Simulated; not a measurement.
# The cost of calculations on Y3V

The system is a crystal of composition Y3V. A run at the r²SCAN level (4 atoms, 10×10×10 k mesh) took 37 s, on 1 thread of an Intel Xeon at 2.5 GHz (Skylake/Cascade Lake). Every run below took under a minute.

Cell: 4 atoms, space group Fm-3m, edges of 5.391 Å, angles of 60°, 27.70 Å³ per atom. Single points with forces and stress, computed with an electronic-structure code. Settings: a 10×10×10 k mesh; no spin polarisation. Each one ran with 1 thread of an Intel Xeon at 2.5 GHz (Skylake/Cascade Lake).
- PBE (plane waves to 420 eV with PAW): 20 s; no gap, pressure −2.3 GPa
- r²SCAN (plane waves to 500 eV with PAW): 37 s; no gap, pressure −1.9 GPa

No cost ratio is given, since the runs differ in settings.

The r²SCAN run was launched with `dft run input.yaml --threads 1 --pin off --max-ram 2560MiB --backend cpu --events-out ev --progress --plain --runs-dir out`.

Times are wall-clock times, each measured once on a shared host, where other jobs can slow it. The program was a development build of December 2026, and later builds may differ in speed. Results belong to these settings; their convergence is not shown here.
